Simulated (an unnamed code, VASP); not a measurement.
Timings for B4Sb3N: PBE, HSE06 and more

The system is a crystal of composition B4Sb3N. A run at the HSE06 level (8 atoms, 4×4×2 k mesh) needed 3.7 min in the unnamed code, on 4 threads of an AMD EPYC (Zen 3).

Cell: 8 atoms, space group P-4m2, edges of 3.493, 3.493 and 9.760 Å, angles of 90°, 14.89 Å³ per atom. Single points with forces, stress, bands on a path and fields on a grid, computed with the unnamed code. Settings: no spin polarisation. Hardware for each run: 4 threads of an AMD EPYC (Zen 3).

Method  Basis        k mesh  Gap (eV)  Pressure (GPa)  Largest force (eV/Å)  Wall time
PBE     PAW, 420 eV  8×8×4   none      1.5             0.174                 29 s
r²SCAN  PAW, 500 eV  8×8×4   none      0.0             0.037                 38 s
HSE06   PAW, 420 eV  4×4×2   0.17      −1.9            0.031                 3.7 min

No ratio to PBE is drawn for r²SCAN or HSE06, since the runs differ in settings.

Starting cell: 8 atoms, space group P-4m2, edges of 3.503, 3.503 and 9.810 Å, angles of 90°, 15.05 Å³ per atom. Relaxation of cell and atoms, run with VASP 6.6.1. Settings: plane waves to 660 eV with PAW (B, N, Sb); a 6×6×2 k mesh; no spin polarisation. r²SCAN result: relaxed volume 14.96 Å³/atom, no gap.

The HSE06 run was launched with:
    dft run input.yaml --threads 4 --pin off --max-ram 6451MiB --backend cpu --events-out ev --progress --plain --runs-dir out

Times are wall-clock times, each measured once on a shared host, where other jobs can slow it. The times of the unnamed code are those of a development build of December 2026. Gaps are read on the k mesh, which can miss the band edges. The results hold for the settings shown, and need not be converged.
